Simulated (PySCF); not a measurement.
What TPSS and B3LYP cost for PrNH6

PrNH6 has 8 atoms, and is taken here with a charge of +1 and with spin multiplicity 1. A run at the B3LYP level (74 basis functions) finished in 3.0 s in PySCF, on 2 threads of an Arm Neoverse V2, building on an earlier run. Every run below took under ten seconds.

Neighbour distances: Pr–N 2.47 Å, Pr–H 1.92 Å, N–H 1.03 Å. Single points with forces, computed with PySCF 2.14.0. Settings: Pr lcecp-2-SVP with ECP47, H def2-SVP, N def2-SVP (74 functions); density fitting; one f electron in the core, outside the multiplicity; started from an earlier run. Hardware for each run: 2 threads of an Arm Neoverse V2.

Method  Energy (hartree)  HOMO–LUMO gap (eV)  Wall time
TPSS    −97.31318         3.74                4.8 s
B3LYP   −97.30961         5.08                3.0 s

No cost ratio is given, because of a start from an earlier run.

The B3LYP run was launched with:
    OMP_NUM_THREADS=2 python run.py

Each time is the wall time of a single run on a shared host, where other jobs can slow it. The results hold for the settings shown, and need not be converged.
